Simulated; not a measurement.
# How long does CCSD(T) take for C10H11ClHfO?

C10H11ClHfO (SMILES [OH][Hf]12345678([Cl])([CH]9[CH]1[CH]2[CH]3[CH]94)[CH]1[CH]5[CH]6[CH]7[CH]18) has 24 atoms, and is taken here as neutral and with spin multiplicity 1. A run at the CCSD(T)/def2-TZVPP level (593 basis functions) finished in 95 s, on one NVIDIA H100 GPU and 11 threads of an AMD EPYC 7R13 (Zen 3). Every run below took under five minutes.

Neighbour distances include: Hf–Cl 2.43 Å, Hf–O 1.97 Å, Hf–C 2.51 to 2.55 Å, C–C 1.40 to 1.42 Å. Single points, run with an electronic-structure code. Settings: core potential. Hardware for each run: one NVIDIA H100 GPU and 11 threads of an AMD EPYC 7R13 (Zen 3).

| Method | Basis | Energy (hartree) | Correlation energy (hartree) | HOMO–LUMO gap (eV) | Dipole (D) | Wall time | Notes |
| --- | --- | --- | --- | --- | --- | --- | --- |
| BLYP-D4 | def2-TZVPP (593 functions) | −971.34028 | – | 4.09 | – | 4.8 s |  |
| revPBE-D4 | def2-TZVPP (593 functions) | −971.42122 | – | 4.17 | – | 8.5 s |  |
| B97M-V | def2-TZVPP (593 functions) | −971.42950 | – | 4.58 | – | 11 s |  |
| r²SCAN | def2-TZVPP (593 functions) | −971.26345 | – | – | 3.30 | 5.5 s | also forces |
| HSE06-D4 | def2-TZVPP (593 functions) | −970.80696 | – | 5.28 | – | 4.2 s |  |
| PBE0-D4 | def2-TZVPP (593 functions) | −970.84348 | – | 6.04 | – | 7.0 s |  |
| r²SCAN0-D4 | def2-TZVPP (593 functions) | −971.17740 | – | 6.27 | – | 5.5 s |  |
| B2PLYP | def2-TZVPP (593 functions) | −970.89851 | – | – | – | 12 s | 16 frozen orbitals |
| MP2 | def2-QZVPP (1108 functions) | −969.92942 | −2.59999 | – | – | 8.0 s | 16 frozen orbitals |
| RPA@PBE | def2-TZVPP (593 functions) | −970.88759 | −3.72288 | – | – | 11 s | 16 frozen orbitals |
| CCSD(T) | def2-TZVPP (593 functions) | −969.85845 | −2.56123 | – | – | 95 s | 16 frozen orbitals |

No ratio to BLYP-D4/def2-TZVPP is drawn for the higher levels, because of different settings or a GPU on a shared host.

The CCSD(T)/def2-TZVPP run was launched with `dft run in.yaml --threads 11 --pin off --events-out ev --progress --plain --max-ram 174080MiB --backend cuda --devices 0, --max-vram 75GiB`.

Each time is the wall time of a single run on a shared host, where other jobs can slow it. The times of the program are those of a development build of December 2026. Unless noted, its times include a search for a lower state from other starts. Results belong to these settings; their convergence is not shown here.
